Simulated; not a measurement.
Timings for C3H10OSi: B97M-V and CCSD(T)

C3H10OSi (SMILES CC(O)C[SiH3]) has 15 atoms, and is taken here as neutral and with spin multiplicity 3, which need not be its ground state. A run at the CCSD(T)/def2-mTZVP level (133 basis functions) needed 2.4 min, on 4 threads of an Arm Neoverse V2.

Neighbour distances include: Si–C 1.88 Å, C–O 1.42 Å, C–C 1.52 Å, Si–H 1.49 Å. Single points, computed with an electronic-structure code. Each run used 4 threads of an Arm Neoverse V2.

Method   Basis                         Energy (hartree)  Correlation energy (hartree)  Dipole (D)  Wall time  Notes
B97M-V   ANO-RCC-VTZP (294 functions)  −485.52070        –                             3.02        6.7 min    restricted open-shell; scalar-relativistic; also forces
CCSD(T)  def2-mTZVP (133 functions)    −483.78285        −0.75140                      –           2.4 min    9 frozen orbitals; unrestricted

No cost ratio is given, since the runs differ in settings.

The CCSD(T)/def2-mTZVP run was launched with:
    dft run in.yaml --threads 4 --pin off --events-out ev --progress --plain --max-ram 10444MiB

Each time is the wall time of a single run on a shared host, where other jobs can slow it. The program was a development build of December 2026, and later builds may differ in speed. Unless noted, its times include a search for a lower state from other starts. Results belong to these settings; their convergence is not shown here.
